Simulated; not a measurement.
# How long does CCSD(T) take for C2H7CuSn?

C2H7CuSn has 11 atoms, and is taken here as neutral and with spin multiplicity 1. A run at the CCSD(T)/def2-SVP level (120 basis functions) needed 41 s, on 2 threads of an Arm Neoverse V2. Every run below took under a minute.

Neighbour distances include: Cu–Sn 2.51 Å, Sn–C 2.23 Å, Cu–C 1.93 Å, Sn–H 2.03 Å. Single points, run with an electronic-structure code. Settings: core potential. Each one ran with 2 threads of an Arm Neoverse V2.

| Method | Basis | Energy (hartree) | Correlation energy (hartree) | HOMO–LUMO gap (eV) | Dipole (D) | Wall time | Notes |
| --- | --- | --- | --- | --- | --- | --- | --- |
| PBE0 | def2-TZVPD (241 functions) | −1934.92524 | – | 3.90 | 1.51 | 12 s | also forces |
| MP2 | def2-TZVPP (274 functions) | −1933.67842 | −1.61019 | – | – | 13 s | 11 frozen orbitals |
| CCSD(T) | def2-SVP (120 functions) | −1932.61316 | −0.87062 | – | – | 41 s | 11 frozen orbitals |

No ratio to PBE0/def2-TZVPD is drawn for MP2/def2-TZVPP or CCSD(T)/def2-SVP, since the runs differ in settings.

The CCSD(T)/def2-SVP run was launched with `dft run input.yaml --threads 2 --pin off --max-ram 4350MiB --events-out events.jsonl --progress --plain --runs-dir runs`.

Times are wall-clock times, each measured once on a shared host, where other jobs can slow it. The program was a development build of December 2026, and later builds may differ in speed. Unless noted, its times include a search for a lower state from other starts. The results hold for the settings shown, and need not be converged.
